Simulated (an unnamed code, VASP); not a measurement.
# What r²SCAN cost for NbBS4

The system is a crystal of composition NbBS4. A relaxation of cell and atoms at the r²SCAN+rVV10 level (6 atoms, 6×6×6 k mesh) took 44 min in VASP, with 1 MPI rank on an Intel Xeon.

Starting cell: 6 atoms, space group I4, edges of 4.803 Å, angles of 108°, 108° and 112.4°, 14.19 Å³ per atom. Relaxation of cell and atoms, computed with VASP 6.6.1. Settings: plane waves to 550 eV with PAW (B, Nb_sv, S); a 6×6×6 k mesh; no spin polarisation. r²SCAN+rVV10 took 44 min with 1 MPI rank on an Intel Xeon. Result: relaxed volume 14.65 Å³/atom, no gap.

The time of r²SCAN+rVV10 includes a first relaxation with PBE, which took 7.1 min.

Starting cell: 6 atoms, space group I4, edges of 5.998 Å, angles of 98.9°, 98.9° and 133.7°, 23.91 Å³ per atom. Relaxation of cell and atoms, computed with the unnamed code. Settings: plane waves to 420 eV with PAW; a 6×6×6 k mesh; no spin polarisation; PBEsol. Result: relaxed volume 14.19 Å³/atom, no gap.

Each step of the r²SCAN+rVV10 run was launched with `mpirun -np 1 vasp_std > vasp.out`.

Times are wall-clock times, each measured once on a shared host, where other jobs can slow it. The results hold for the settings shown, and need not be converged.
